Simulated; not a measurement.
The cost of calculations on ZrO

ZrO has 2 atoms, and is taken here with a charge of +1 and with spin multiplicity 2. A run at the CCSD(T)/def2-QZVPP level (138 basis functions) needed 26 s, on one NVIDIA H100 GPU and 2 threads of an AMD EPYC 7R13 (Zen 3).

Neighbour distances: Zr–O 1.72 Å. Single points, run with an electronic-structure code. Settings: unrestricted; core potential.

Method    Basis                       Energy (hartree)  Correlation energy (hartree)  Wall time  Hardware                                            Notes
PBE       def2-SVP (45 functions)     −121.86849        –                             8.5 s      1 thread, Arm Neoverse V2
r²SCAN    def2-SVP (45 functions)     −121.91254        –                             16 s       1 thread, Arm Neoverse V2                           also forces
HF        def2-SVP (45 functions)     −121.07284        –                             1.3 s      1 thread, Arm Neoverse V2
B3LYP     def2-SVP (45 functions)     −121.93860        –                             2.5 s      1 thread, Arm Neoverse V2
r²SCAN0   def2-SVP (45 functions)     −121.85778        –                             6.0 s      1 thread, Arm Neoverse V2
ωB97X-V   def2-SVP (45 functions)     −121.86326        –                             11 s       1 thread, Arm Neoverse V2
B2PLYP    def2-SVP (45 functions)     −121.72041        –                             4.0 s      1 thread, Arm Neoverse V2                           5 frozen orbitals
RPA@PBE   def2-SVP (45 functions)     −121.44268        −0.39859                      13 s       1 thread, Arm Neoverse V2                           5 frozen orbitals
CCSD(T)   def2-TZVPP (87 functions)   −121.51569        −0.33207                      57 s       1 thread, AMD EPYC 7R13 (Zen 3)                     5 frozen orbitals; also forces
CCSD(T)   def2-QZVPP (138 functions)  −121.54087        −0.35166                      26 s       1 × NVIDIA H100 + 2 threads, AMD EPYC 7R13 (Zen 3)  5 frozen orbitals
BCCD(T)   def2-SVP (45 functions)     −121.34881        −0.27596                      9.5 s      1 thread, Arm Neoverse V2                           5 frozen orbitals
CCSDT(Q)  def2-SVP (45 functions)     −121.34952        −0.27668                      30 s       1 thread, Arm Neoverse V2                           5 frozen orbitals

No ratio to PBE/def2-SVP is drawn for the higher levels, because of different hardware or settings or searches for a lower state.

The CCSD(T)/def2-QZVPP run was launched with:
    dft run in.yaml --threads 2 --pin off --events-out ev --progress --plain --max-ram 24576MiB --backend cuda --devices 0, --max-vram 18GiB

Each time is the wall time of a single run on a shared host, where other jobs can slow it. Other jobs may have used the GPU too. The times of the program are those of a development build of December 2026. Unless noted, its times include a search for a lower state from other starts. Results belong to these settings; their convergence is not shown here.
